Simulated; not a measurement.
# NbH: results and run times by method

NbH has 2 atoms, and is taken here as neutral and with spin multiplicity 5, which need not be its ground state. A run at the full CI/def2-TZVP level (46 basis functions) needed 12 min, on 1 thread of an Intel Xeon at 2.6 GHz.

Neighbour distances: Nb–H 1.76 Å. The geometry need not be a minimum. Single points, computed with an electronic-structure code. Settings: core potential.

| Method | Basis | Energy (hartree) | Correlation energy (hartree) | Wall time | Hardware | Notes |
| --- | --- | --- | --- | --- | --- | --- |
| PBE | def2-TZVP (46 functions) | −57.43974 | – | 6.5 s | 1 thread, Intel Xeon at 2.6 GHz | unrestricted |
| revPBE | def2-TZVP (46 functions) | −57.47991 | – | 7.0 s | 1 thread, Intel Xeon at 2.6 GHz | unrestricted |
| r²SCAN | def2-TZVP (46 functions) | −57.45950 | – | 12 s | 1 thread, Intel Xeon at 2.6 GHz | unrestricted |
| HF | def2-TZVP (46 functions) | −56.89140 | – | 0.84 s | 1 thread, Intel Xeon at 2.6 GHz | unrestricted |
| B3LYP | def2-TZVP (46 functions) | −57.44981 | – | 2.4 s | 1 thread, Intel Xeon at 2.6 GHz | unrestricted |
| PBE0 | def2-TZVP (46 functions) | −57.41798 | – | 2.4 s | 1 thread, Intel Xeon at 2.6 GHz | unrestricted |
| ωB97M-V | def2-TZVP (46 functions) | −57.32895 | – | 13 s | 1 thread, Intel Xeon at 2.6 GHz | unrestricted |
| B2PLYP | def2-TZVP (46 functions) | −57.24698 | – | 3.9 s | 1 thread, Intel Xeon at 2.6 GHz | 4 frozen orbitals; unrestricted |
| MP2 | def2-SVP (36 functions) | −56.93381 | −0.05809 | 1.6 s | 1 thread, Arm Neoverse V1 | 4 frozen orbitals; unrestricted; also forces |
| RPA@PBE | def2-TZVP (46 functions) | −57.05167 | −0.17773 | 10 s | 1 thread, Intel Xeon at 2.6 GHz | 4 frozen orbitals; unrestricted |
| SC-NEVPT2(6,6) | def2-TZVP (46 functions) | −56.94796 | – | 5.5 s | 1 thread, Intel Xeon at 2.6 GHz | frozen core; restricted open-shell |
| CCSD(T) | def2-TZVP (46 functions) | −56.97203 | −0.08062 | 8.5 s | 1 thread, Intel Xeon at 2.6 GHz | 4 frozen orbitals; unrestricted |
| CCSDT(Q) | def2-TZVP (46 functions) | −56.97270 | −0.08130 | 17 s | 1 thread, Intel Xeon at 2.6 GHz | 4 frozen orbitals; unrestricted |
| full CI | def2-TZVP (46 functions) | −56.96898 | – | 12 min | 1 thread, Intel Xeon at 2.6 GHz | 4 frozen orbitals; restricted open-shell |

No ratio to PBE/def2-TZVP is drawn for the higher levels, because of different hardware or settings or searches for a lower state. CCSDT(Q)/def2-TZVP lies 0.67 millihartree below CCSD(T)/def2-TZVP.

The full CI/def2-TZVP run was launched with `dft run in.yaml --threads 1 --pin off --events-out ev --progress --plain --max-ram 2393MiB`.

Times are wall-clock times, each measured once on a shared host, where other jobs can slow it. The program was a development build of December 2026, and later builds may differ in speed. Unless noted, its times include a search for a lower state from other starts. The results hold for the settings shown, and need not be converged.
